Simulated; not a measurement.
# GaTeO3 at 2 levels of theory: results, times and hardware

The system is a crystal of composition GaTeO3. A run at the r²SCAN level (5 atoms, 8×8×8 k mesh) took 2.1 min, on 1 thread of an AMD EPYC (Zen 3).

Starting cell: 5 atoms, space group Amm2, edges of 3.535, 4.651 and 4.651 Å, angles of 80.3°, 90° and 90°, 15.07 Å³ per atom. Relaxation of cell and atoms, run with an electronic-structure code. Settings: plane waves to 420 eV with PAW; a 6×4×4 k mesh; no spin polarisation. PBE took 68 s on 1 thread of an AMD EPYC (Zen 3). Result: relaxed volume 15.11 Å³/atom, no gap.

Another cell: 5 atoms, space group Amm2, edges of 3.590, 4.644 and 4.644 Å, angles of 79.2°, 90° and 90°, 15.21 Å³ per atom. Single point with forces and stress, computed with an electronic-structure code. Settings: plane waves to 500 eV with PAW; an 8×8×8 k mesh; no spin polarisation. r²SCAN took 2.1 min on 1 thread of an AMD EPYC (Zen 3). Result: no gap, pressure −5.0 GPa, largest force 0.329 eV/Å.

The r²SCAN run was launched with `dft run input.yaml --threads 1 --pin off --max-ram 2560MiB --backend cpu --events-out ev --progress --plain --runs-dir out`.

Each time is the wall time of a single run on a host shared with other jobs, which makes it rough. The program was a development build of December 2026, and later builds may differ in speed. The results hold for the settings shown, and need not be converged.
